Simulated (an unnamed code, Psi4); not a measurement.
# SnH4O3 at 13 levels of theory: results, times and hardware

SnH4O3 (SMILES [OH][SnH]([OH])[OH]) has 8 atoms, and is taken here as neutral and with spin multiplicity 1. A run at the CCSD(T)/def2-TZVPP level (199 basis functions) took 94 s in the unnamed code, on 4 threads of an Arm Neoverse V2.

Neighbour distances: Sn–O 1.95 Å, Sn–H 1.69 Å, O–H 0.96 Å. Single points, computed with the unnamed code. Settings: core potential. Hardware for each run: 4 threads of an Arm Neoverse V2.

| Method | Basis | Energy (hartree) | Correlation energy (hartree) | HOMO–LUMO gap (eV) | Dipole (D) | Wall time | Notes |
| --- | --- | --- | --- | --- | --- | --- | --- |
| LDA | def2-TZVPP (199 functions) | −440.56880 | – | 5.12 | – | 0.85 s |  |
| BLYP-D4 | def2-TZVPP (199 functions) | −442.45831 | – | 5.09 | – | 1.5 s |  |
| B97M-V | def2-TZVPP (199 functions) | −442.46880 | – | 5.87 | – | 6.0 s |  |
| r²SCAN-D4 | def2-TZVPP (199 functions) | −442.50997 | – | 5.90 | 0.65 | 3.0 s | also forces |
| BHLYP-D4 | def2-TZVPP (199 functions) | −442.35612 | – | 10.28 | – | 1.9 s |  |
| HSE06-D4 | def2-TZVPP (199 functions) | −442.29072 | – | 7.04 | – | 2.1 s |  |
| PBE0-D4 | def2-TZVPP (199 functions) | −442.30270 | – | 7.82 | – | 1.9 s |  |
| B2PLYP | def2-TZVPP (199 functions) | −442.18592 | – | – | – | 3.5 s | 7 frozen orbitals |
| MP2 | def2-QZVPP (373 functions) | −441.77190 | −1.33366 | – | – | 11 s | 7 frozen orbitals |
| RPA@PBE | def2-TZVPP (199 functions) | −441.92926 | −1.57073 | – | – | 3.9 s | 7 frozen orbitals |
| CCSD(T) | def2-TZVPP (199 functions) | −441.51847 | −1.09466 | – | – | 94 s | 7 frozen orbitals |

On like hardware and at like settings, B2PLYP/def2-TZVPP took about 2.3 times as long as BLYP-D4/def2-TZVPP, RPA@PBE/def2-TZVPP about 2.6 times and CCSD(T)/def2-TZVPP about 62 times. No ratio to BLYP-D4/def2-TZVPP is drawn for r²SCAN-D4/def2-TZVPP or MP2/def2-QZVPP, since the runs differ in settings.

Neighbour distances: Sn–O 1.95 Å, Sn–H 1.69 Å, O–H 0.96 Å. Single points, computed with Psi4 1.11. Settings: density fitting; core potential. Hardware for each run: 2 threads of an Intel Xeon 6975P-C (Granite Rapids).

| Method | Basis | Energy (hartree) | Correlation energy (hartree) | HOMO–LUMO gap (eV) | Dipole (D) | Notes |
| --- | --- | --- | --- | --- | --- | --- |
| PBE-D4 | def2-TZVPP (199 functions) | −442.29967 | – | 5.19 | 0.66 |  |
| r²SCAN-D4 | def2-TZVPP (199 functions) | −442.51018 | – | 5.91 | 0.64 |  |
| B3LYP-D4 | def2-TZVPP (199 functions) | −442.61931 | – | 7.19 | 0.62 |  |
| MP2 | def2-QZVPP (373 functions) | −441.77139 | −1.33333 | – | – | 7 frozen orbitals; density fitting for correlation |
| CCSD(T) | def2-TZVPP (199 functions) | −441.51888 | −1.09521 | – | – | 7 frozen orbitals; density fitting for correlation |

No ratio to PBE-D4/def2-TZVPP is drawn for the higher levels, since the runs differ in settings.

The CCSD(T)/def2-TZVPP (unnamed code) run was launched with `dft run in.yaml --threads 4 --pin off --events-out ev --progress --plain --max-ram 10444MiB`.

Each time is the wall time of a single run on a shared host, where other jobs can slow it. The unnamed code was a development build of December 2026, and later builds may differ in speed. Unless noted, its times include a search for a lower state from other starts. The results hold for the settings shown, and need not be converged.
